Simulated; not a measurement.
What PBE and CCSD(T) cost for TaSiNH5F5

TaSiNH5F5 has 13 atoms, and is taken here as neutral and with spin multiplicity 1. A run at the CCSD(T)/def2-TZVPP level needed 13 s, on one NVIDIA H100 GPU and 2 threads of an AMD EPYC 7R13 (Zen 3). Every run below took under five minutes.

Neighbour distances include: Ta–F 1.86 to 1.90 Å, Ta–N 2.32 Å, Si–N 1.82 Å, Si–H 1.48 to 1.49 Å. Single points, run with an electronic-structure code. Settings: def2-TZVPP; core potential.

Method     Energy (hartree)  Dipole (D)  Wall time  Hardware                                            Notes
LDA        −899.27549        4.52        19 s       8 threads, AMD EPYC (Zen 3)                         also forces
PBE-D4     −903.52399        4.41        22 s       8 threads, AMD EPYC (Zen 3)                         also forces
B97M-V     −903.92147        4.39        51 s       8 threads, AMD EPYC (Zen 3)                         also forces
r²SCAN-D4  −903.95952        4.50        34 s       8 threads, AMD EPYC (Zen 3)                         also forces
B3LYP-D4   −904.23533        4.59        41 s       8 threads, AMD EPYC (Zen 3)                         also forces
PBE0-D4    −903.49859        4.61        41 s       8 threads, AMD EPYC (Zen 3)                         also forces
ωB97M-V    −903.92261        4.58        81 s       8 threads, AMD EPYC (Zen 3)                         also forces
B2PLYP     −903.63239        –           60 s       8 threads, AMD EPYC (Zen 3)
MP2        −902.54277        –           41 s       8 threads, AMD EPYC (Zen 3)
CCSD(T)    −902.61637        –           13 s       1 × NVIDIA H100 + 2 threads, AMD EPYC 7R13 (Zen 3)

No ratio to PBE-D4 is drawn for the higher levels, because of different hardware or settings or possibly different loads on the hosts.

The MP2 run was launched with:
    dft run input.yaml --threads 8 --pin off --max-ram 18432MiB --backend cpu --events-out ev --progress --plain --runs-dir out

Times are wall-clock times, each measured once on a host shared with other jobs, which makes it rough. Other jobs may have used the GPU too. The times of the program are those of a development build of December 2026. Unless noted, its times include a search for a lower state from other starts. Results belong to these settings; their convergence is not shown here.
